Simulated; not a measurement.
CH5NOSi: results and run times by method

CH5NOSi has 9 atoms, and is taken here with a charge of −1 and with spin multiplicity 2. A run at the RPA@PBE0/def2-mTZVPP level (119 basis functions) needed 23 s, on 2 threads of an Arm Neoverse V1.

Neighbour distances include: Si–O 1.65 Å, Si–C 1.81 Å, C–O 1.52 Å, C–N 1.40 Å. Single points, run with an electronic-structure code. Hardware for each run: 2 threads of an Arm Neoverse V1.

Method     Basis                        Energy (hartree)  Correlation energy (hartree)  Wall time  Notes
wPBEh      6-31G (50 functions)         −460.07299        –                             1.6 s      restricted open-shell
r²SCAN-D4  def2-TZVPP (205 functions)   −460.48439        –                             12 s       unrestricted
RPA@PBE0   def2-mTZVPP (119 functions)  −460.06212        −1.10642                      23 s       no frozen orbitals; unrestricted

No ratio to wPBEh/6-31G is drawn for r²SCAN-D4/def2-TZVPP or RPA@PBE0/def2-mTZVPP, since the runs differ in settings.

The RPA@PBE0/def2-mTZVPP run was launched with:
    dft run in.yaml --threads 2 --pin off --events-out ev --progress --plain --max-ram 4352MiB

Times are wall-clock times, each measured once on a host shared with other jobs, which makes it rough. The program was a development build of December 2026, and later builds may differ in speed. Unless noted, its times include a search for a lower state from other starts. Results belong to these settings; their convergence is not shown here.
